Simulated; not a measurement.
# GeF: results and run times by method

GeF has 2 atoms, and is taken here with a charge of −1 and with spin multiplicity 1. A run at the CCSDT(Q)/aug-cc-pVTZ level (105 basis functions) took 13 s, on one NVIDIA H100 GPU and 2 threads of an AMD EPYC 7R13 (Zen 3). Every run below took under a minute.

Neighbour distances: Ge–F 1.86 Å. Single points, run with an electronic-structure code. Settings: aug-cc-pVTZ (105 functions).

| Method | Energy (hartree) | Correlation energy (hartree) | Wall time | Hardware | Notes |
| --- | --- | --- | --- | --- | --- |
| PBE | −2176.54696 | – | 16 s | 1 thread, AMD EPYC 7R13 (Zen 3) | unrestricted |
| r²SCAN | −2176.90178 | – | 29 s | 1 thread, AMD EPYC 7R13 (Zen 3) | unrestricted; also forces |
| HF | −2174.90698 | – | 8.5 s | 1 thread, AMD EPYC 7R13 (Zen 3) | unrestricted |
| B3LYP | −2177.00333 | – | 21 s | 1 thread, AMD EPYC 7R13 (Zen 3) | unrestricted |
| BHLYP | −2176.89523 | – | 8.5 s | 1 thread, AMD EPYC 7R13 (Zen 3) | unrestricted |
| PBE0 | −2176.59239 | – | 12 s | 1 thread, AMD EPYC 7R13 (Zen 3) | unrestricted; also forces |
| B2PLYP | −2176.49176 | – | 11 s | 1 thread, AMD EPYC 7R13 (Zen 3) | 15 frozen orbitals; unrestricted |
| RPA@PBE | −2175.43360 | −0.56762 | 20 s | 1 thread, AMD EPYC 7R13 (Zen 3) | 15 frozen orbitals; unrestricted |
| CCSD(T) | −2175.26002 | −0.39220 | 19 s | 1 thread, AMD EPYC 7R13 (Zen 3) | 15 frozen orbitals; also forces |
| CCSDT(Q) | −2175.26726 | −0.39944 | 13 s | 1 × NVIDIA H100 + 2 threads, AMD EPYC 7R13 (Zen 3) | 15 frozen orbitals |

No ratio to PBE is drawn for the higher levels, because of different hardware or settings or searches for a lower state. The highest filled level lies above zero in at least one run, where the extra charge is then held only by the finite basis. ⟨S²⟩ of the unrestricted determinant reaches 1.04, against 0.00 for a pure spin state. CCSDT(Q) lies 7.24 millihartree below CCSD(T). A busy host probably lengthened the run of CCSDT(Q).

The CCSDT(Q) run was launched with `dft run in.yaml --threads 2 --pin off --events-out ev --progress --plain --max-ram 24576MiB --backend cuda --devices 0, --max-vram 18GiB`.

Each time is the wall time of a single run on a shared host, where other jobs can slow it. Other jobs may have used the GPU too. The program was a development build of December 2026, and later builds may differ in speed. Unless noted, its times include a search for a lower state from other starts. The results hold for the settings shown, and need not be converged.
